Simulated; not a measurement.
# The cost of calculations on BaSr7Sn8O24

The system is a periodic cell of composition BaSr7Sn8O24. A run at the r²SCAN level (40 atoms, 1×1×1 shifted k mesh) needed 16 s, on 7 threads of an Arm Neoverse V2.

Starting cell: 40 atoms, edges of 8.132 Å, angles of 90°, 13.44 Å³ per atom. Relaxation of the atoms and part of the cell, computed with an electronic-structure code. Further output: populations. Settings: plane waves to 420 eV with PAW; a 1×1×1 shifted k mesh; no spin polarisation; symmetry off. PBEsol took 75 s on 7 threads of an Arm Neoverse V2. Result: relaxed volume 13.34 Å³/atom, gap 2.99 eV.

Another cell: 40 atoms, edges of 8.111 Å, angles of 90°, 13.34 Å³ per atom. Single point with forces, populations and analysis of states, run with an electronic-structure code. Settings: plane waves to 500 eV with PAW; a 1×1×1 shifted k mesh; no spin polarisation; symmetry off. r²SCAN took 16 s on 7 threads of an Arm Neoverse V2. Result: gap 3.68 eV, largest force 0.150 eV/Å.

The r²SCAN run was launched with `dft run in.yaml --threads 7 --pin off --max-ram 13300MiB --runs-dir r --events-out ev --progress --plain`.

Each time is the wall time of a single run on a shared host, where other jobs can slow it. The program was a development build of December 2026, and later builds may differ in speed. Gaps are read on the k mesh, which can miss the band edges. The 1×1×1 mesh is coarse, and a denser one would cost more. The results hold for the settings shown, and need not be converged.
